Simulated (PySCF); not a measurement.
# What X3LYP and WP04 cost for C6H7NO

C6H7NO (SMILES C=C=C=CCC(N)=O) has 15 atoms, and is taken here as neutral and with spin multiplicity 1. An NMR calculation at the WP04/pcSseg-1 level (171 basis functions) finished in 20 s in PySCF, on 1 thread of an Arm Neoverse V1.

Neighbour distances include: C–O 1.21 Å, C–N 1.35 Å, C–C 1.26 to 1.53 Å, N–H 1.01 Å. NMR calculations, run with PySCF 2.14.0 (with in-house routines). Settings: pcSseg-1 (171 functions); density fitting. Each one ran with 1 thread of an Arm Neoverse V1.
- WP04: 20 s; mean C shielding 43.1 ppm, mean H shielding 27.29 ppm, HOMO–LUMO gap 4.14 eV
- X3LYP (also field gradients and a triplet excitation): 24 s; mean C shielding 48.8 ppm, mean H shielding 27.08 ppm, HOMO–LUMO gap 4.78 eV

No cost ratio is given, since the runs differ in settings.

Times are wall-clock times, each measured once on a shared host, where other jobs can slow it. The results hold for the settings shown, and need not be converged.
